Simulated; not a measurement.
# Timings for HfCl2: PBE, CCSDT(Q) and more

HfCl2 has 3 atoms, and is taken here with a charge of +1 and with spin multiplicity 2. A run at the CCSDT(Q)/def2-SVP level (68 basis functions) finished in 22 s, on one NVIDIA H100 GPU and 2 threads of an AMD EPYC 7R13 (Zen 3). Every run below took under five minutes.

Neighbour distances: Hf–Cl 2.36 Å. Single points, computed with an electronic-structure code. Settings: def2-SVP (68 functions); core potential.

| Method | Energy (hartree) | Correlation energy (hartree) | Wall time | Hardware | Notes |
| --- | --- | --- | --- | --- | --- |
| BLYP | −967.88949 | – | 12 s | 1 thread, AMD EPYC 7R13 (Zen 3) | unrestricted |
| PBE | −967.55074 | – | 13 s | 1 thread, AMD EPYC 7R13 (Zen 3) | unrestricted |
| r²SCAN | −967.87063 | – | 20 s | 1 thread, AMD EPYC 7R13 (Zen 3) | unrestricted; also forces |
| HF | −966.01802 | – | 5.5 s | 1 thread, AMD EPYC 7R13 (Zen 3) | unrestricted |
| B3LYP | −967.95197 | – | 4.3 s | 1 thread, AMD EPYC 7R13 (Zen 3) | unrestricted |
| PBE0 | −967.58896 | – | 9.5 s | 1 thread, AMD EPYC 7R13 (Zen 3) | unrestricted; also forces |
| ωB97M-V | −967.78625 | – | 2.0 min | 1 thread, AMD EPYC 7R13 (Zen 3) | unrestricted; also forces |
| B2PLYP | −967.44697 | – | 7.0 s | 1 thread, AMD EPYC 7R13 (Zen 3) | 14 frozen orbitals; unrestricted |
| RPA@PBE | −966.52485 | −0.55094 | 21 s | 1 thread, AMD EPYC 7R13 (Zen 3) | 14 frozen orbitals; unrestricted |
| CCSD(T) | −966.37099 | −0.35450 | 94 s | 1 thread, AMD EPYC 7R13 (Zen 3) | 14 frozen orbitals; restricted open-shell; also forces |
| CCSDT(Q) | −966.37240 | −0.35591 | 22 s | 1 × NVIDIA H100 + 2 threads, AMD EPYC 7R13 (Zen 3) | 14 frozen orbitals; restricted open-shell |

No ratio to PBE is drawn for the higher levels, because of different hardware or settings or searches for a lower state. CCSDT(Q) lies 1.41 millihartree below CCSD(T).

The CCSDT(Q) run was launched with `dft run in.yaml --threads 2 --pin off --events-out ev --progress --plain --max-ram 23808MiB --backend cuda --devices 0, --max-vram 18GiB`.

Times are wall-clock times, each measured once on a shared host, where other jobs can slow it. Other jobs may have used the GPU too. The times of the program are those of a development build of December 2026. Unless noted, its times include a search for a lower state from other starts. The results hold for the settings shown, and need not be converged.
